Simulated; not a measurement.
# Timings for C4H6FN2S: r²SCAN, CCSD(T) and more

C4H6FN2S (SMILES Fc1c[nH+]cn1CS) has 14 atoms, and is taken here with a charge of +1 and with spin multiplicity 1. A run at the CCSD(T)/def2-SVP level (146 basis functions) finished in 38 s, on 4 threads of an Arm Neoverse V1.

Neighbour distances include: C–S 1.80 Å, C–F 1.30 Å, C–N 1.34 to 1.49 Å, C–C 1.37 Å. Single points, run with an electronic-structure code. Hardware for each run: 4 threads of an Arm Neoverse V1.

| Method | Basis | Energy (hartree) | Correlation energy (hartree) | Wall time | Notes |
| --- | --- | --- | --- | --- | --- |
| MP2 | def2-TZVPP (343 functions) | −762.19749 | −1.45243 | 11 s | 12 frozen orbitals |
| CCSD(T) | def2-SVP (146 functions) | −761.44439 | −1.25558 | 38 s | 12 frozen orbitals |

No cost ratio is given, since the runs differ in settings.

Another geometry was used too. Neighbour distances include: C–S 1.86 Å, C–F 1.30 Å, C–N 1.33 to 1.44 Å, C–C 1.36 Å. Single point, run with an electronic-structure code. Settings: def2-SVP (146 functions); no search from other starts. r²SCAN-D4 took 2.2 s on 4 threads of an Arm Neoverse V1. Result: energy −762.70156 hartree.

The CCSD(T)/def2-SVP run was launched with `dft run input.yaml --threads 4 --pin off --max-ram 7830MiB --events-out events.jsonl --progress --plain --runs-dir runs`.

Each time is the wall time of a single run on a host shared with other jobs, which makes it rough. The program was a development build of December 2026, and later builds may differ in speed. Unless noted, its times include a search for a lower state from other starts. The results hold for the settings shown, and need not be converged.
